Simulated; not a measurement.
# What HF and r²SCAN cost for CH5B3

CH5B3 has 9 atoms, and is taken here with a charge of +1 and with spin multiplicity 2. A run at the r²SCAN-D4/def2-SVP level (81 basis functions) finished in 5.7 s, on 1 thread of an Arm Neoverse N1. Every run below took under ten seconds.

Neighbour distances: B–C 1.63 to 1.81 Å, B–B 1.51 to 1.55 Å, C–H 1.09 to 1.10 Å, B–H 1.15 Å. Single points, computed with an electronic-structure code. Settings: unrestricted. Each one ran with 1 thread of an Arm Neoverse N1.

| Method | Basis | Energy (hartree) | Wall time | Notes |
| --- | --- | --- | --- | --- |
| r²SCAN-D4 | def2-SVP (81 functions) | −115.04864 | 5.7 s | no search from other starts |
| HF | STO-3G (25 functions) | −113.04040 | 0.30 s |  |

No ratio is drawn from the two times, since the runs differ in settings.

The r²SCAN-D4/def2-SVP run was launched with `dft run input.yaml --threads 1 --pin off --max-ram 2610MiB --events-out events.jsonl --progress --plain --runs-dir runs`.

Each time is the wall time of a single run on a shared host, where other jobs can slow it. The times of the program are those of a development build of December 2026. Unless noted, its times include a search for a lower state from other starts. Results belong to these settings; their convergence is not shown here.
